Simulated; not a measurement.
# Timings for Ga4Te5: PBE, PBE0 and more

Ga4Te5 has 9 atoms, and is taken here as neutral and with spin multiplicity 3, which need not be its ground state. A run at the PBE0-D4/def2-SVP level (258 basis functions) finished in 12 s, on 4 threads of an AMD EPYC 9R45 (Zen 5), building on an earlier run. Every run below took under a minute.

Neighbour distances: Ga–Te 2.52 to 2.98 Å. Single points, computed with an electronic-structure code. Settings: def2-SVP (258 functions); unrestricted; no search from other starts; core potential; started from an earlier run. Hardware for each run: 4 threads of an AMD EPYC 9R45 (Zen 5).

| Method | Energy (hartree) | Wall time |
| --- | --- | --- |
| PBE-D4 | −9037.75151 | 4.2 s |
| r²SCAN-D4 | −9039.41519 | 10 s |
| PBE0-D4 | −9037.98611 | 12 s |

No ratio to PBE-D4 is drawn for r²SCAN-D4 or PBE0-D4, because of a start from an earlier run.

The PBE0-D4 run was launched with `dft run in.yaml --threads 4 --pin off --events-out ev --progress --plain --max-ram 6963MiB`.

Each time is the wall time of a single run on a shared host, where other jobs can slow it. The program was a development build of December 2026, and later builds may differ in speed. The results hold for the settings shown, and need not be converged.
